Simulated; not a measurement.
# C4H3BrO at 2 levels of theory: results, times and hardware

C4H3BrO (SMILES BrC=C1C=CO1) has 9 atoms, and is taken here as neutral and with spin multiplicity 1. A run at the r²SCAN-D4/def2-SVP level (117 basis functions) needed 2.1 s, on 2 threads of an Intel Xeon Platinum 8259CL (Cascade Lake). Every run below took under ten seconds.

Neighbour distances: C–Br 1.88 Å, C–O 1.40 Å, C–C 1.32 to 1.47 Å, C–H 1.07 to 1.08 Å. Single points, run with an electronic-structure code. Each one ran with 2 threads of an Intel Xeon Platinum 8259CL (Cascade Lake).
- r²SCAN-D4 (def2-SVP, 117 functions; no search from other starts): 2.1 s; energy −2802.88683 hartree
- HF (STO-3G, 46 functions): 0.38 s; energy −2769.75441 hartree

No cost ratio is given, since the runs differ in settings.

The r²SCAN-D4/def2-SVP run was launched with `dft run input.yaml --threads 2 --pin off --max-ram 4350MiB --events-out events.jsonl --progress --plain --runs-dir runs`.

Each time is the wall time of a single run on a shared host, where other jobs can slow it. The program was a development build of December 2026, and later builds may differ in speed. Unless noted, its times include a search for a lower state from other starts. The results hold for the settings shown, and need not be converged.
